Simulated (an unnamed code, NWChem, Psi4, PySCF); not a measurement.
Timings for C2H6Se: PBE, CCSD(T) and more

C2H6Se (SMILES C[Se]C) has 9 atoms, and is taken here as neutral and with spin multiplicity 3, which need not be its ground state. A run at the CCSD(T)/cc-pVDZ level (85 basis functions) needed 43 s in the unnamed code, on 1 thread of an Intel Xeon 6975P-C (Granite Rapids).

Neighbour distances: C–Se 1.94 Å, C–H 1.09 Å. Single points, computed with the unnamed code. Settings: cc-pVDZ (85 functions); unrestricted. Hardware for each run: 1 thread of an Intel Xeon 6975P-C (Granite Rapids).

Method    Energy (hartree)  Correlation energy (hartree)  Wall time  Notes
PBE       −2480.69542       –                             7.8 s
revPBE    −2480.95415       –                             7.5 s
r²SCAN    −2481.10951       –                             14 s
HF        −2478.86826       –                             5.1 s
B3LYP     −2481.20943       –                             9.0 s
HSE06     −2480.78743       –                             9.9 s
PBE0      −2480.78921       –                             9.6 s
PBE-QIDH  −2480.38361       –                             13 s       11 frozen orbitals
MP2       −2479.28966       −0.42140                      4.2 s      11 frozen orbitals
RPA@PBE   −2479.56330       −0.72772                      14 s       11 frozen orbitals
CCSD(T)   −2479.34949       −0.48123                      43 s       11 frozen orbitals

No ratio to PBE is drawn for the higher levels, because of different settings or searches for a lower state. MP2 gives 88 % of the correlation energy of CCSD(T).

The geometry is the same as above. Single points, computed with Psi4 1.11. Settings: cc-pVDZ (85 functions); unrestricted.

Method  Energy (hartree)  Correlation energy (hartree)  Dipole (D)  Hardware                                               Notes
PBE     −2480.69542       –                             1.00        1 thread, Intel Xeon 6975P-C (Granite Rapids)
r²SCAN  −2481.10917       –                             1.10        1 thread, Intel Xeon 6975P-C (Granite Rapids)          also forces
HF      −2478.86826       –                             1.09        1 thread, Intel Xeon 6975P-C (Granite Rapids)          also forces
PBE0    −2480.78921       –                             1.06        1 thread, Intel Xeon 6975P-C (Granite Rapids)
B2PLYP  −2480.64347       –                             –           1 thread, Intel Xeon Platinum 8488C (Sapphire Rapids)  11 frozen orbitals; density fitting for correlation
MP2     −2479.28966       −0.42140                      –           1 thread, Intel Xeon 6975P-C (Granite Rapids)          11 frozen orbitals
MP3     −2479.32829       −0.46003                      –           1 thread, Intel Xeon Platinum 8488C (Sapphire Rapids)  11 frozen orbitals
CCSD    −2479.33557       −0.46731                      –           1 thread, Intel Xeon 6975P-C (Granite Rapids)          11 frozen orbitals

MP2 gives 90 % of the correlation energy of CCSD.

The geometry is the same as above. Single points, computed with PySCF 2.14.0. Settings: cc-pVDZ (85 functions); unrestricted.

Method   Energy (hartree)  Correlation energy (hartree)  Dipole (D)  Hardware                                               Notes
PBE      −2480.69542       –                             1.00        1 thread, Intel Xeon Platinum 8488C (Sapphire Rapids)
r²SCAN   −2481.10950       –                             1.10        1 thread, Intel Xeon Platinum 8488C (Sapphire Rapids)
PBE0     −2480.78921       –                             1.06        1 thread, Intel Xeon Platinum 8488C (Sapphire Rapids)
B2PLYP   −2480.64346       –                             –           1 thread, Intel Xeon Platinum 8259CL (Cascade Lake)    11 frozen orbitals
CCSD(T)  −2479.34949       −0.48123                      –           1 thread, Intel Xeon Platinum 8488C (Sapphire Rapids)  11 frozen orbitals

The geometry is the same as above. Single points, computed with NWChem 7.3.0. Settings: cc-pVDZ (85 functions); unrestricted.

Method  Energy (hartree)  Correlation energy (hartree)  Dipole (D)  Hardware                                               Notes
PBE     −2480.69542       –                             1.00        1 thread, Intel Xeon Platinum 8488C (Sapphire Rapids)
r²SCAN  −2481.10950       –                             1.10        1 thread, AMD EPYC 7571
HF      −2478.86826       –                             1.09        1 thread, Intel Xeon 6975P-C (Granite Rapids)
PBE0    −2480.78921       –                             1.06        1 thread, Intel Xeon 6975P-C (Granite Rapids)
B2PLYP  −2480.64346       –                             –           1 thread, Intel Xeon Platinum 8375C (Ice Lake)         11 frozen orbitals
MP2     −2479.28966       −0.42140                      –           1 thread, Intel Xeon 6975P-C (Granite Rapids)          11 frozen orbitals
MP3     −2479.32829       −0.46003                      –           1 thread, Intel Xeon Platinum 8375C (Ice Lake)         11 frozen orbitals
CCSD    −2479.33557       −0.46731                      –           1 thread, Intel Xeon Platinum 8488C (Sapphire Rapids)  11 frozen orbitals

No ratio to PBE is drawn for the higher levels, since the runs differ in hardware or settings. MP2 gives 90 % of the correlation energy of CCSD.

The CCSD(T) (unnamed code) run was launched with:
    dft run run.yaml --threads 1 --pin off --max-ram 3480MiB --events-out events.jsonl --progress --plain --runs-dir runs

Each time is the wall time of a single run on a shared host, where other jobs can slow it. The unnamed code was a development build of December 2026, and later builds may differ in speed. Unless noted, its times include a search for a lower state from other starts. Results belong to these settings; their convergence is not shown here.
